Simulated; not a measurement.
# The cost of calculations on C4H9NSi

C4H9NSi (SMILES C#CC[SiH2]CN) has 15 atoms, and is taken here as neutral and with spin multiplicity 1. A run at the r²SCAN-D4/def2-SVP level (133 basis functions) needed 2.5 s, on 2 threads of an Intel Xeon Platinum 8259CL (Cascade Lake). Every run below took under ten seconds.

Neighbour distances include: Si–C 1.91 Å, C–N 1.46 Å, C–C 1.20 to 1.44 Å, Si–H 1.47 Å. Single points, computed with an electronic-structure code. Each one ran with 2 threads of an Intel Xeon Platinum 8259CL (Cascade Lake).
- r²SCAN-D4 (def2-SVP, 133 functions; no search from other starts): 2.5 s; energy −501.59914 hartree, HOMO–LUMO gap 5.52 eV
- HF (STO-3G, 43 functions): 0.36 s; energy −494.12248 hartree

No cost ratio is given, since the runs differ in settings.

The r²SCAN-D4/def2-SVP run was launched with `dft run input.yaml --threads 2 --pin off --max-ram 5220MiB --events-out events.jsonl --progress --plain --runs-dir runs`.

Times are wall-clock times, each measured once on a host shared with other jobs, which makes it rough. The program was a development build of December 2026, and later builds may differ in speed. Unless noted, its times include a search for a lower state from other starts. Results belong to these settings; their convergence is not shown here.
